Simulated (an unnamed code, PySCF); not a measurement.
# What LDA and CCSD(T) cost for GeSiH5SOF

GeSiH5SOF (SMILES O[SiH](F)[S][GeH3]) has 10 atoms, and is taken here as neutral and with spin multiplicity 1. A run at the CCSD(T)/def2-TZVPP level (264 basis functions) took 2.7 min in the unnamed code, on 4 threads of an Intel Xeon at 2.8 GHz.

Neighbour distances include: Ge–S 2.24 Å, Si–S 2.10 Å, Si–F 1.60 Å, Si–O 1.63 Å. Single points, run with the unnamed code. Each one ran with 4 threads of an Intel Xeon at 2.8 GHz.

| Method | Basis | Energy (hartree) | Correlation energy (hartree) | HOMO–LUMO gap (eV) | Dipole (D) | Wall time | Notes |
| --- | --- | --- | --- | --- | --- | --- | --- |
| LDA | def2-TZVPP (264 functions) | −2936.14718 | – | 5.06 | – | 1.3 s |  |
| revPBE-D4 | def2-TZVPP (264 functions) | −2942.69763 | – | 5.27 | – | 1.9 s |  |
| B97M-V | def2-TZVPP (264 functions) | −2942.41846 | – | 5.87 | – | 7.0 s |  |
| r²SCAN-D4 | def2-TZVPP (264 functions) | −2942.90131 | – | 5.81 | 1.83 | 4.3 s | also forces |
| HSE06-D4 | def2-TZVPP (264 functions) | −2942.32191 | – | 6.57 | – | 3.9 s |  |
| LC-ωPBE | def2-TZVPP (264 functions) | −2942.46297 | – | 12.23 | – | 2.7 s |  |
| PBE0-D4 | def2-TZVPP (264 functions) | −2942.34341 | – | 7.34 | – | 3.4 s |  |
| B2PLYP | def2-TZVPP (264 functions) | −2942.31964 | – | – | – | 6.0 s | 21 frozen orbitals |
| MP2 | def2-QZVPP (493 functions) | −2940.77749 | −1.37819 | – | – | 22 s | 21 frozen orbitals |
| RPA@PBE | def2-TZVPP (264 functions) | −2940.90670 | −1.66328 | – | – | 4.6 s | 21 frozen orbitals |
| CCSD(T) | def2-TZVPP (264 functions) | −2940.44634 | −1.11839 | – | – | 2.7 min | 21 frozen orbitals |

On like hardware and at like settings, B2PLYP/def2-TZVPP took about 4.6 times as long as LDA/def2-TZVPP, RPA@PBE/def2-TZVPP about 3.5 times and CCSD(T)/def2-TZVPP about 130 times. No ratio to LDA/def2-TZVPP is drawn for r²SCAN-D4/def2-TZVPP or MP2/def2-QZVPP, since the runs differ in settings.

Neighbour distances include: Ge–S 2.24 Å, Si–S 2.10 Å, Si–F 1.60 Å, Si–O 1.63 Å. Single points, run with PySCF 2.14.0. Hardware for each run: 1 thread of an Intel Xeon at 2.7 GHz.

| Method | Basis | Energy (hartree) | Correlation energy (hartree) | HOMO–LUMO gap (eV) | Dipole (D) | Notes |
| --- | --- | --- | --- | --- | --- | --- |
| SVWN5 | 6-31G** (121 functions) | −2935.71153 | – | 5.07 | 2.25 | also forces |
| HF | def2-SVP (121 functions) | −2938.58228 | – | 13.89 | 2.11 | also forces |
| PBE0 | def2-SVP (121 functions) | −2941.59714 | – | 7.56 | 2.07 | also forces |
| MP2 | pcseg-1 (116 functions) | −2939.52036 | −0.69804 | – | – | 21 frozen orbitals; also forces |
| CCSD(T) | 6-31G** (121 functions) | −2939.75449 | −0.87092 | – | – | 21 frozen orbitals |

The CCSD(T)/def2-TZVPP run was launched with `dft run in.yaml --threads 4 --pin off --events-out ev --progress --plain --max-ram 10444MiB`.

Times are wall-clock times, each measured once on a host shared with other jobs, which makes it rough. The times of the unnamed code are those of a development build of December 2026. Unless noted, its times include a search for a lower state from other starts. The results hold for the settings shown, and need not be converged.
